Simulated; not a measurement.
# Timings for Ti3Al2: PBE and r²SCAN

The system is a crystal of composition Ti3Al2. A run at the r²SCAN level (5 atoms, 12×12×12 k mesh) finished in 6.3 min, on 1 thread of an Intel Xeon at 2.5 GHz (Skylake/Cascade Lake).

Starting cell: 5 atoms, space group R-3m, edges of 5.413 Å, angles of 46.6°, 15.28 Å³ per atom. Relaxation of cell and atoms, run with an electronic-structure code. Settings: plane waves to 420 eV with PAW; a 5×5×5 k mesh; no spin polarisation. PBE took 42 s on 1 thread of an Intel Xeon at 2.5 GHz (Skylake/Cascade Lake). Result: relaxed volume 16.52 Å³/atom, no gap.

Another cell: 5 atoms, space group R-3m, edges of 5.392 Å, angles of 49.4°, 16.59 Å³ per atom. Single point with forces, stress and populations, run with an electronic-structure code. Settings: plane waves to 500 eV with PAW; a 12×12×12 k mesh; spin-polarised. r²SCAN took 6.3 min on 1 thread of an Intel Xeon at 2.5 GHz (Skylake/Cascade Lake). Result: no gap, pressure −0.8 GPa, largest force 0.195 eV/Å, net moment 1.41 μB.

The r²SCAN run was launched with `dft run input.yaml --threads 1 --pin off --max-ram 2560MiB --backend cpu --events-out ev --progress --plain --runs-dir out`.

Each time is the wall time of a single run on a host shared with other jobs, which makes it rough. The times of the program are those of a development build of December 2026. With spin, its times can include a search for a lower state. Some runs may not have reached the lowest state. The results hold for the settings shown, and need not be converged.
